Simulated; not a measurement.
# CH3AlClN at 3 levels of theory: results, times and hardware

CH3AlClN (SMILES [Cl][Al]1[CH2][NH]1) has 7 atoms, and is taken here as neutral and with spin multiplicity 3, which need not be its ground state. A run at the revPBE0/def2-mTZVP level (91 basis functions) finished in 1.4 s, on 2 threads of an AMD EPYC 9R45 (Zen 5). Every run below took under a minute.

Neighbour distances include: Al–Cl 2.07 Å, Al–N 1.71 Å, Al–C 1.90 Å, C–N 1.52 Å. Single points, run with an electronic-structure code. Each one ran with 2 threads of an AMD EPYC 9R45 (Zen 5).

| Method | Basis | Energy (hartree) | Dipole (D) | Wall time | Notes |
| --- | --- | --- | --- | --- | --- |
| PBE-D4 | def2-TZVP (154 functions) | −796.80112 | 4.18 | 9.0 s | restricted open-shell; also forces |
| revPBE0 | def2-mTZVP (91 functions) | −797.04447 | 4.76 | 1.4 s | unrestricted; density fitting; also forces |
| ωB97X | 6-31G (50 functions) | −797.01670 | – | 36 s | unrestricted; density fitting |

No ratio to PBE-D4/def2-TZVP is drawn for revPBE0/def2-mTZVP or ωB97X/6-31G, since the runs differ in settings.

The revPBE0/def2-mTZVP run was launched with `dft run in.yaml --threads 2 --pin off --events-out ev --progress --plain --max-ram 4352MiB`.

Times are wall-clock times, each measured once on a host shared with other jobs, which makes it rough. The times of the program are those of a development build of December 2026. Unless noted, its times include a search for a lower state from other starts. Results belong to these settings; their convergence is not shown here.
